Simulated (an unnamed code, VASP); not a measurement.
What PBE and r²SCAN cost for MoPd

The system is a crystal of composition MoPd. A relaxation of cell and atoms at the r²SCAN level (2 atoms, 18×18×18 k mesh) needed 12 min in VASP, with 1 MPI rank on an Intel Xeon.

Starting cell: 2 atoms, space group Pm-3m, edges of 3.152 Å, angles of 90°, 15.66 Å³ per atom. Relaxation of cell and atoms, computed with VASP 6.6.1. Settings: plane waves to 600 eV with PAW (Mo_sv, Pd); an 18×18×18 k mesh; no spin polarisation. r²SCAN took 12 min with 1 MPI rank on an Intel Xeon. Result: relaxed volume 15.51 Å³/atom, no gap.

The time of r²SCAN includes a first step with PBE, which took 67 s.

Starting cell: 6 atoms, space group P3_221, edges of 3.614, 3.614 and 8.280 Å, angles of 90°, 90° and 120°, 15.61 Å³ per atom. Relaxation of cell and atoms, computed with the unnamed code. Settings: plane waves to 420 eV with PAW; a 6×6×2 k mesh; no spin polarisation; PBE. Result: relaxed volume 15.76 Å³/atom, no gap.

Each step of the r²SCAN run was launched with:
    mpirun -np 1 vasp_std > vasp.out

Times are wall-clock times, each measured once on a host shared with other jobs, which makes it rough. The unnamed code was a development build of December 2026. The results hold for the settings shown, and need not be converged.
